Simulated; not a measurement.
# C2HAlF at 6 levels of theory: results, times and hardware

C2HAlF has 5 atoms, and is taken here as neutral and with spin multiplicity 2. A run at the CCSD(T)/def2-TZVPP level (149 basis functions) finished in 1.7 min, on 2 threads of an Arm Neoverse V1. Every run below took under five minutes.

Neighbour distances: Al–C 1.96 Å, C–F 1.34 Å, C–C 1.31 Å, C–H 1.09 Å. Single points, computed with an electronic-structure code. Settings: def2-TZVPP (149 functions); unrestricted. Each one ran with 2 threads of an Arm Neoverse V1.

| Method | Energy (hartree) | Correlation energy (hartree) | Wall time | Notes |
| --- | --- | --- | --- | --- |
| PBE-D4 | −418.72114 | – | 5.0 s |  |
| r²SCAN-D4 | −418.92853 | – | 13 s |  |
| B3LYP-D4 | −419.07667 | – | 6.0 s |  |
| PBE0-D4 | −418.74261 | – | 6.0 s |  |
| ωB97M-V | −418.97961 | – | 15 s |  |
| CCSD(T) | −418.28433 | −0.62671 | 1.7 min | 8 frozen orbitals |

No ratio to PBE-D4 is drawn for the higher levels, because of different settings or searches for a lower state. ⟨S²⟩ of the unrestricted determinant reaches 0.96, against 0.75 for a pure spin state.

The CCSD(T) run was launched with `dft run in.yaml --threads 2 --pin off --events-out ev --progress --plain --max-ram 4352MiB`.

Times are wall-clock times, each measured once on a shared host, where other jobs can slow it. The program was a development build of December 2026, and later builds may differ in speed. Unless noted, its times include a search for a lower state from other starts. The results hold for the settings shown, and need not be converged.
